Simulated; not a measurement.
# Timings for C5H9BSi: r²SCAN, CCSD(T) and more

C5H9BSi (SMILES CB1C=CC([SiH3])=C1) has 16 atoms, and is taken here as neutral and with spin multiplicity 1. A run at the CCSD(T)/def2-SVP level (147 basis functions) took 63 s, on 2 threads of an Arm Neoverse V1. Every run below took under five minutes.

Neighbour distances include: Si–C 1.88 Å, C–C 1.36 to 1.53 Å, B–C 1.56 to 1.60 Å, Si–H 1.50 to 1.51 Å. Single points, run with an electronic-structure code. Each one ran with 2 threads of an Arm Neoverse V1.

| Method | Basis | Energy (hartree) | Correlation energy (hartree) | Wall time | Notes |
| --- | --- | --- | --- | --- | --- |
| MP2 | def2-TZVPP (354 functions) | −509.26219 | −1.01933 | 25 s | 11 frozen orbitals |
| CCSD(T) | def2-SVP (147 functions) | −508.85445 | −0.94873 | 63 s | 11 frozen orbitals |

No cost ratio is given, since the runs differ in settings.

Another geometry was used too. Neighbour distances include: Si–C 1.88 Å, C–C 1.33 to 1.50 Å, B–C 1.56 to 1.58 Å, Si–H 1.46 to 1.47 Å. Single point, computed with an electronic-structure code. Settings: def2-SVP (147 functions); no search from other starts. r²SCAN-D4 took 5.1 s on 2 threads of an Arm Neoverse V1. Result: energy −509.82009 hartree, HOMO–LUMO gap 2.17 eV.

The CCSD(T)/def2-SVP run was launched with `dft run input.yaml --threads 2 --pin off --max-ram 5220MiB --events-out events.jsonl --progress --plain --runs-dir runs`.

Each time is the wall time of a single run on a shared host, where other jobs can slow it. The times of the program are those of a development build of December 2026. Unless noted, its times include a search for a lower state from other starts. The results hold for the settings shown, and need not be converged.
